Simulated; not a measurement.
# The cost of calculations on C4H9FGeSi

C4H9FGeSi (SMILES C[Si](C)(F)C#[C][GeH3]) has 16 atoms, and is taken here as neutral and with spin multiplicity 1. A run at the CCSD(T)/def2-SVP level (165 basis functions) finished in 53 s, on 4 threads of an Arm Neoverse V2. Every run below took under a minute.

Neighbour distances include: Ge–C 1.90 Å, Si–F 1.63 Å, Si–C 1.84 to 1.86 Å, C–C 1.22 Å. Single points, computed with an electronic-structure code. Each run used 4 threads of an Arm Neoverse V2.
- MP2 (def2-TZVPP, 371 functions; 19 frozen orbitals): 11 s; energy −2621.90299 hartree, correlation energy −1.27991 hartree
- CCSD(T) (def2-SVP, 165 functions; 19 frozen orbitals): 53 s; energy −2621.08500 hartree, correlation energy −1.13785 hartree

No ratio is drawn from the two times, since the runs differ in settings.

Another geometry was used too. Neighbour distances include: Ge–C 1.89 Å, Si–F 1.63 Å, Si–C 1.85 to 1.89 Å, C–C 1.21 Å. Single point, run with an electronic-structure code. Settings: def2-SVP (165 functions); no search from other starts. r²SCAN-D4 took 2.0 s on 4 threads of an Arm Neoverse V2. Result: energy −2623.49412 hartree.

The CCSD(T)/def2-SVP run was launched with `dft run input.yaml --threads 4 --pin off --max-ram 7830MiB --events-out events.jsonl --progress --plain --runs-dir runs`.

Times are wall-clock times, each measured once on a shared host, where other jobs can slow it. The program was a development build of December 2026, and later builds may differ in speed. Unless noted, its times include a search for a lower state from other starts. The results hold for the settings shown, and need not be converged.
